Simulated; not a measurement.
The cost of calculations on PbS2

The system is a crystal of composition PbS2. A relaxation of cell and atoms at the r²SCAN level (6 atoms, 10×10×10 k mesh) took 2.7 min, on 1 thread of an Arm Neoverse V2. Every run below took under five minutes.

Starting cell: 6 atoms, space group I4/mcm, edges of 5.760 Å, angles of 115.5°, 115.5° and 98.1°, 23.81 Å³ per atom. Relaxations of cell and atoms, run with an electronic-structure code. Settings: no spin polarisation.

Method      Basis        k mesh    Relaxed volume (Å³/atom)  Gap (eV)  Wall time  Hardware
PBE-D3(BJ)  PAW, 420 eV  10×10×10  23.26                     none      2.1 min    1 thread, Arm Neoverse V1
PBEsol      PAW, 420 eV  6×6×6     22.92                     none      11 s       2 threads, AMD EPYC 7R13 (Zen 3)
r²SCAN      PAW, 500 eV  10×10×10  23.82                     0.34      2.7 min    1 thread, Arm Neoverse V2

No ratio to PBE-D3(BJ) is drawn for r²SCAN, since the runs differ in hardware and settings.

The r²SCAN run was launched with:
    dft run input.yaml --threads 1 --pin off --max-ram 2560MiB --backend cpu --events-out ev --progress --plain --runs-dir out

Times are wall-clock times, each measured once on a host shared with other jobs, which makes it rough. The times of the program are those of a development build of December 2026. Gaps are read on the k mesh, which can miss the band edges. The results hold for the settings shown, and need not be converged.
